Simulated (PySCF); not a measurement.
# BGePH6: results and run times by method

BGePH6 (SMILES B[PH][GeH3]) has 9 atoms, and is taken here as neutral and with spin multiplicity 1. An NMR calculation at the B3LYP/pcSseg-2 level (226 basis functions) needed 33 s in PySCF, on 1 thread of an Arm Neoverse V1. Every run below took under a minute.

Neighbour distances include: Ge–P 2.30 Å, B–P 1.85 Å, Ge–H 1.54 Å, P–H 1.42 Å. NMR calculations, run with PySCF 2.14.0 (with in-house routines). Settings: pcSseg-2 (226 functions); density fitting. Hardware for each run: 1 thread of an Arm Neoverse V1.

| Method | Mean H shielding (ppm) | HOMO–LUMO gap (eV) | Wall time |
| --- | --- | --- | --- |
| BLYP | 25.80 | 3.61 | 30 s |
| PBE | 25.46 | 3.62 | 32 s |
| B3LYP | 25.90 | 5.10 | 33 s |
| LC-ωPBE | 25.76 | 10.16 | 38 s |
| PBE0 | 25.65 | 5.51 | 21 s |

At the same numerical settings on the same kind of machine, PBE0 took about 0.67 times as long as PBE. A ratio under one can come from fewer iterations or a quieter host.

Each time is the wall time of a single run on a shared host, where other jobs can slow it. The results hold for the settings shown, and need not be converged.
